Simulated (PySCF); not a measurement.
# C5H11Ga at 2 levels of theory: results, times and hardware

C5H11Ga (SMILES C[CH]1CC[CH2][GaH]1) has 17 atoms, and is taken here as neutral and with spin multiplicity 1. An NMR calculation at the PBE0/pcSseg-1 level (181 basis functions) finished in 50 s in PySCF, on 1 thread of an Arm Neoverse N1.

Neighbour distances: Ga–C 1.98 to 2.00 Å, C–C 1.53 to 1.54 Å, Ga–H 1.57 Å, C–H 1.10 to 1.11 Å. NMR calculations, computed with PySCF 2.14.0 (with in-house routines). Settings: pcSseg-1 (181 functions); density fitting. Each one ran with 1 thread of an Arm Neoverse N1.
- KT2: 60 s; mean C shielding 156.9 ppm, mean H shielding 29.32 ppm, HOMO–LUMO gap 3.52 eV
- PBE0 (continuum solvent, water): 50 s; mean C shielding 161.2 ppm, mean H shielding 29.63 ppm, HOMO–LUMO gap 5.77 eV

No cost ratio is given, since the runs differ in settings.

Times are wall-clock times, each measured once on a shared host, where other jobs can slow it. The results hold for the settings shown, and need not be converged.
